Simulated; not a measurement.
# What revPBE and PBE0 cost for CH8OSn

CH8OSn has 11 atoms, and is taken here as neutral and with spin multiplicity 1. A geometry optimisation at the PBE0-D4/def2-SVP level (94 basis functions) needed 35 s, on 2 threads of an Intel Xeon Platinum 8259CL (Cascade Lake). Every run below took under a minute.

Neighbour distances at the start: Sn–C 2.15 Å, Sn–H 1.71 to 1.72 Å, O–H 0.97 to 0.98 Å, C–H 1.10 Å. No bond of normal length joins CH6Sn and H2O, which come within 2.01 Å. Geometry optimisation, run with an electronic-structure code. Settings: def2-SVP (94 functions); core potential. PBE0-D4 took 35 s on 2 threads of an Intel Xeon Platinum 8259CL (Cascade Lake). Result: energy −332.18459 hartree, dipole 2.77 D.

Neighbour distances at the start: Sn–C 2.16 Å, Sn–H 1.72 to 1.74 Å, O–H 0.97 to 0.98 Å, C–H 1.10 Å. No bond of normal length joins CH6Sn and H2O, which come within 2.11 Å. Geometry optimisation, run with an electronic-structure code. Settings: def2-mTZVP (103 functions); core potential. revPBE-D4 took 55 s on 2 threads of an Intel Xeon at 2.8 GHz (Skylake/Cascade Lake). Result: energy −332.47184 hartree, dipole 2.13 D.

The PBE0-D4/def2-SVP run was launched with `dft run input.yaml --threads 2 --pin off --max-ram 3072MiB --backend cpu --events-out ev --progress --plain --runs-dir out`.

Times are wall-clock times, each measured once on a host shared with other jobs, which makes it rough. The times of the program are those of a development build of December 2026. Unless noted, its times include a search for a lower state from other starts. Results belong to these settings; their convergence is not shown here.
